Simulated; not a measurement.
# C2H6BClMg at 4 levels of theory: results, times and hardware

C2H6BClMg has 11 atoms, and is taken here as neutral and with spin multiplicity 1. A run at the CCSD(T)/def2-SVP level (108 basis functions) finished in 13 s, on 2 threads of an Arm Neoverse V1.

Neighbour distances include: Mg–Cl 2.20 Å, Mg–C 2.13 Å, Mg–B 2.64 Å, B–C 1.51 to 1.58 Å. Single points, computed with an electronic-structure code. Each one ran with 2 threads of an Arm Neoverse V1.
- PBE0 (def2-TZVPD, 246 functions; also forces): 10 s; energy −764.69495 hartree, HOMO–LUMO gap 6.42 eV, dipole 1.82 D
- MP2 (def2-TZVPP, 251 functions; 9 frozen orbitals): 6.3 s; energy −764.00667 hartree, correlation energy −0.84516 hartree
- CCSD(T) (def2-SVP, 108 functions; 9 frozen orbitals): 13 s; energy −763.43801 hartree, correlation energy −0.61679 hartree

No ratio to PBE0/def2-TZVPD is drawn for MP2/def2-TZVPP or CCSD(T)/def2-SVP, since the runs differ in settings.

Another geometry was used too. Neighbour distances include: Mg–Cl 2.14 Å, Mg–C 2.13 Å, Mg–B 2.29 Å, B–C 1.50 to 1.60 Å. Single point, run with an electronic-structure code. Settings: def2-SVP (108 functions); no search from other starts. r²SCAN-D4 took 2.5 s on 2 threads of an Arm Neoverse V1. Result: energy −764.61282 hartree.

The CCSD(T)/def2-SVP run was launched with `dft run input.yaml --threads 2 --pin off --max-ram 4350MiB --events-out events.jsonl --progress --plain --runs-dir runs`.

Each time is the wall time of a single run on a host shared with other jobs, which makes it rough. The program was a development build of December 2026, and later builds may differ in speed. Unless noted, its times include a search for a lower state from other starts. Results belong to these settings; their convergence is not shown here.
